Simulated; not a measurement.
How long does CCSD(T) take for C5H3Cl2N?

C5H3Cl2N (SMILES C=CC(C#N)=C(Cl)Cl) has 11 atoms, and is taken here as neutral and with spin multiplicity 1. A run at the CCSD(T)/def2-SVP level (135 basis functions) took 19 s, on 4 threads of an Arm Neoverse V2.

Neighbour distances: C–Cl 1.72 to 1.73 Å, C–N 1.16 Å, C–C 1.34 to 1.47 Å, C–H 1.09 Å. Single points, computed with an electronic-structure code. Each one ran with 4 threads of an Arm Neoverse V2.

Method   Basis                       Energy (hartree)  Correlation energy (hartree)  Wall time  Notes
MP2      def2-TZVPP (312 functions)  −1165.93177       −1.34927                      8.4 s      16 frozen orbitals
CCSD(T)  def2-SVP (135 functions)    −1165.15358       −1.16750                      19 s       16 frozen orbitals

No cost ratio is given, since the runs differ in settings.

Another geometry was used too. Neighbour distances: C–Cl 1.71 to 1.72 Å, C–N 1.15 Å, C–C 1.33 to 1.46 Å, C–H 1.08 Å. Single point, run with an electronic-structure code. Settings: def2-SVP (135 functions); no search from other starts. r²SCAN-D4 took 1.6 s on 4 threads of an Arm Neoverse V2. Result: energy −1166.75052 hartree.

The CCSD(T)/def2-SVP run was launched with:
    dft run input.yaml --threads 4 --pin off --max-ram 7830MiB --events-out events.jsonl --progress --plain --runs-dir runs

Each time is the wall time of a single run on a shared host, where other jobs can slow it. The times of the program are those of a development build of December 2026. Unless noted, its times include a search for a lower state from other starts. The results hold for the settings shown, and need not be converged.
